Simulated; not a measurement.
# The cost of calculations on CoPt2

CoPt2 has 3 atoms, and is taken here with a charge of −1 and with spin multiplicity 1. A run at the PBE0-D4/def2-TZVPD level (134 basis functions) needed 9.0 s, on 4 threads of an Arm Neoverse V2. Every run below took under ten seconds.

Neighbour distances: Pt–Pt 2.48 Å, Co–Pt 2.42 Å. Single points, computed with an electronic-structure code. Settings: def2-TZVPD (134 functions); core potential. Each one ran with 4 threads of an Arm Neoverse V2.

| Method | Energy (hartree) | HOMO–LUMO gap (eV) | Wall time | Notes |
| --- | --- | --- | --- | --- |
| PBE-D4 | −1621.36074 | – | 6.0 s | no search from other starts; started from an earlier run |
| r²SCAN-D4 | −1621.54952 | 0.00 | 7.5 s | no search from other starts; started from an earlier run |
| PBE0-D4 | −1621.18024 | 1.58 | 9.0 s |  |

No ratio to PBE-D4 is drawn for r²SCAN-D4 or PBE0-D4, because of different settings or a start from an earlier run. The highest filled level lies above zero in at least one run, where the extra charge is then held only by the finite basis.

The PBE0-D4 run was launched with `dft run in.yaml --threads 4 --pin off --events-out ev --progress --plain --max-ram 3916MiB`.

Times are wall-clock times, each measured once on a host shared with other jobs, which makes it rough. The times of the program are those of a development build of December 2026. Unless noted, its times include a search for a lower state from other starts. Results belong to these settings; their convergence is not shown here.
